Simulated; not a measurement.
# CoH6O3F3: results and run times by method

CoH6O3F3 has 13 atoms, and is taken here as neutral and with spin multiplicity 1. A run at the HSE06/def2-SVP level (145 basis functions) finished in 6.0 s, on 4 threads of an Intel Xeon Platinum 8488C (Sapphire Rapids). Every run below took under a minute.

Neighbour distances: Co–F 1.90 to 1.91 Å, Co–O 2.26 to 2.35 Å, O–H 0.97 to 0.98 Å. No bond of normal length joins CoH4O2F3 and H2O, which come within 1.91 Å. Single points, computed with an electronic-structure code. Each run used 4 threads of an Intel Xeon Platinum 8488C (Sapphire Rapids).

| Method | Basis | Energy (hartree) | Wall time | Notes |
| --- | --- | --- | --- | --- |
| HSE06 | def2-SVP (145 functions) | −1910.16828 | 6.0 s | no search from other starts |
| r²SCAN50 | def2-mTZVP (180 functions) | −1911.24518 | 23 s |  |

No ratio is drawn from the two times, since the runs differ in settings.

The HSE06/def2-SVP run was launched with `dft run in.yaml --threads 4 --pin off --events-out ev --progress --plain --max-ram 8704MiB`.

Each time is the wall time of a single run on a host shared with other jobs, which makes it rough. The program was a development build of December 2026, and later builds may differ in speed. Unless noted, its times include a search for a lower state from other starts. The results hold for the settings shown, and need not be converged.
